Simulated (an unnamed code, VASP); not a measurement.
# OsAsTe at 2 levels of theory: results, times and hardware

The system is a crystal of composition OsAsTe. A relaxation of cell and atoms at the r²SCAN+rVV10 level (6 atoms, 6×6×4 k mesh) finished in 4.3 min in the unnamed code, on 2 threads of an Arm Neoverse V2.

Starting cell: 6 atoms, space group Pmmn, edges of 3.831, 3.832 and 9.423 Å, angles of 90°, 23.06 Å³ per atom. Relaxation of cell and atoms, run with the unnamed code. Settings: plane waves to 500 eV with PAW; a 6×6×4 k mesh; no spin polarisation. r²SCAN+rVV10 took 4.3 min on 2 threads of an Arm Neoverse V2. Result: relaxed volume 24.09 Å³/atom, no gap.

The cell is the same as at the start above. Single point with forces and stress, computed with VASP 6.6.1. Settings: plane waves to 600 eV with PAW (As, Os, Te); a 6×6×4 k mesh; no spin polarisation; PBEsol. Result: no gap, pressure 0.3 GPa, largest force 0.045 eV/Å.

The r²SCAN+rVV10 run was launched with `dft run input.yaml --threads 2 --pin off --max-ram 2211MiB --backend cpu --events-out ev --progress --plain --runs-dir out`.

Times are wall-clock times, each measured once on a shared host, where other jobs can slow it. The times of the unnamed code are those of a development build of December 2026. Results belong to these settings; their convergence is not shown here.
